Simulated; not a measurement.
# What HF and r²SCAN cost for BSnSiH3

BSnSiH3 (SMILES [BH]1[SiH]=[SnH]1) has 6 atoms, and is taken here as neutral and with spin multiplicity 3, which need not be its ground state. A run at the r²SCAN-D4/def2-SVP level (73 basis functions) needed 2.8 s, on 2 threads of an Arm Neoverse V1. Every run below took under ten seconds.

Neighbour distances include: Sn–Si 2.78 Å, B–Sn 2.46 Å, B–Si 1.85 Å, Sn–H 1.84 Å. Single points, run with an electronic-structure code. Settings: unrestricted. Each one ran with 2 threads of an Arm Neoverse V1.

| Method | Basis | Energy (hartree) | Wall time | Notes |
| --- | --- | --- | --- | --- |
| r²SCAN-D4 | def2-SVP (73 functions) | −530.22014 | 2.8 s | no search from other starts; core potential |
| HF | STO-3G (44 functions) | −6274.79191 | 2.0 s |  |

No ratio is drawn from the two times, since the runs differ in settings.

The r²SCAN-D4/def2-SVP run was launched with `dft run input.yaml --threads 2 --pin off --max-ram 4350MiB --events-out events.jsonl --progress --plain --runs-dir runs`.

Times are wall-clock times, each measured once on a shared host, where other jobs can slow it. The times of the program are those of a development build of December 2026. Unless noted, its times include a search for a lower state from other starts. The results hold for the settings shown, and need not be converged.
